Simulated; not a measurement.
How long does HSE06 take for HfTaCN?

The system is a crystal of composition HfTaCN. A run at the HSE06 level (4 atoms, 6×6×6 k mesh) took 17 min, on 2 threads of an Arm Neoverse N1.

Cell: 4 atoms, space group R3m, edges of 5.554 Å, angles of 33.4°, 11.57 Å³ per atom. Single points with forces and stress, computed with an electronic-structure code. Settings: no spin polarisation.

Method  Basis        k mesh    Gap (eV)  Pressure (GPa)  Largest force (eV/Å)  Wall time  Hardware                                            Notes
PBE     PAW, 420 eV  10×10×10  none      −0.2            0.119                 6.4 s      2 threads, Intel Xeon at 2.7 GHz
r²SCAN  PAW, 500 eV  6×6×6     none      −3.6            0.077                 23 s       2 threads, Arm Neoverse N1                          also bands on a path
HSE06   PAW, 420 eV  6×6×6     none      −5.4            0.124                 17 min     2 threads, Arm Neoverse N1                          also bands on a path and fields on a grid
HSE06   PAW, 420 eV  6×6×6     none      −5.4            0.124                 2.2 min    1 × NVIDIA H100 + 2 threads, AMD EPYC 7R13 (Zen 3)  also bands on a path and fields on a grid
PBE0    PAW, 420 eV  6×6×6     none      −5.4            0.173                 2.8 min    2 threads, Arm Neoverse N1

No ratio to PBE is drawn for the higher levels, since the runs differ in hardware and settings.

The HSE06 (CPU) run was launched with:
    dft run input.yaml --threads 2 --pin off --max-ram 5632MiB --backend cpu --events-out ev --progress --plain --runs-dir out

Times are wall-clock times, each measured once on a shared host, where other jobs can slow it. Other jobs may have used the GPU too. The program was a development build of December 2026, and later builds may differ in speed. Results belong to these settings; their convergence is not shown here.
